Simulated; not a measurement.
GeSiCl: results and run times by method

GeSiCl has 3 atoms, and is taken here as neutral and with spin multiplicity 6, which need not be its ground state. A run at the CCSDT(Q)/cc-pVTZ level (111 basis functions) took 85 s, on one NVIDIA H100 GPU and 2 threads of an AMD EPYC 7R13 (Zen 3). Every run below took under five minutes.

Neighbour distances: Ge–Cl 2.19 Å, Ge–Si 2.41 Å. Single points, run with an electronic-structure code.

Method          Basis                    Energy (hartree)  Correlation energy (hartree)  Wall time  Hardware                                               Notes
BLYP            cc-pVTZ (111 functions)  −2826.62259       –                             19 s       1 × NVIDIA H100 + 2 threads, AMD EPYC 7R13 (Zen 3)     unrestricted
PBE             cc-pVTZ (111 functions)  −2825.92674       –                             18 s       1 × NVIDIA H100 + 2 threads, AMD EPYC 7R13 (Zen 3)     unrestricted
r²SCAN          cc-pVTZ (111 functions)  −2826.51572       –                             16 s       1 × NVIDIA H100 + 2 threads, AMD EPYC 7R13 (Zen 3)     unrestricted
HF              cc-pVTZ (111 functions)  −2823.75288       –                             4.7 s      1 thread, AMD EPYC 7R13 (Zen 3)                        unrestricted
B3LYP           cc-pVTZ (111 functions)  −2826.64033       –                             15 s       1 × NVIDIA H100 + 2 threads, AMD EPYC 7R13 (Zen 3)     unrestricted
PBE0            cc-pVTZ (111 functions)  −2826.04362       –                             15 s       1 × NVIDIA H100 + 2 threads, AMD EPYC 7R13 (Zen 3)     unrestricted
ωB97M-V         cc-pVTZ (111 functions)  −2826.40718       –                             15 s       1 × NVIDIA H100 + 2 threads, AMD EPYC 7R13 (Zen 3)     unrestricted
B2PLYP          cc-pVTZ (111 functions)  −2825.90584       –                             15 s       1 × NVIDIA H100 + 2 threads, AMD EPYC 7R13 (Zen 3)     24 frozen orbitals; unrestricted
MP2             cc-pVDZ (63 functions)   −2823.87901       −0.22370                      1.3 s      1 thread, Intel Xeon Platinum 8488C (Sapphire Rapids)  24 frozen orbitals; unrestricted; no search from other starts
RPA@PBE         cc-pVTZ (111 functions)  −2824.27819       −0.57967                      18 s       1 × NVIDIA H100 + 2 threads, AMD EPYC 7R13 (Zen 3)     24 frozen orbitals; unrestricted
SC-NEVPT2(7,7)  cc-pVDZ (63 functions)   −2823.87717       –                             41 s       1 thread, Intel Xeon Platinum 8488C (Sapphire Rapids)  frozen core; restricted open-shell
CCSD(T)         cc-pVTZ (111 functions)  −2824.10839       −0.35552                      21 s       1 × NVIDIA H100 + 2 threads, AMD EPYC 7R13 (Zen 3)     24 frozen orbitals; unrestricted
CCSDT(Q)        cc-pVTZ (111 functions)  −2824.11139       −0.35851                      85 s       1 × NVIDIA H100 + 2 threads, AMD EPYC 7R13 (Zen 3)     24 frozen orbitals; unrestricted

No ratio to PBE/cc-pVTZ is drawn for the higher levels, because of different hardware or settings or searches for a lower state. CCSDT(Q)/cc-pVTZ lies 3.00 millihartree below CCSD(T)/cc-pVTZ. A busy host probably lengthened several of these runs.

The CCSDT(Q)/cc-pVTZ run was launched with:
    dft run in.yaml --threads 2 --pin off --events-out ev --progress --plain --max-ram 24576MiB --backend cuda --devices 0, --max-vram 18GiB

Times are wall-clock times, each measured once on a host shared with other jobs, which makes it rough. Other jobs may have used the GPU too. The program was a development build of December 2026, and later builds may differ in speed. Unless noted, its times include a search for a lower state from other starts. Results belong to these settings; their convergence is not shown here.
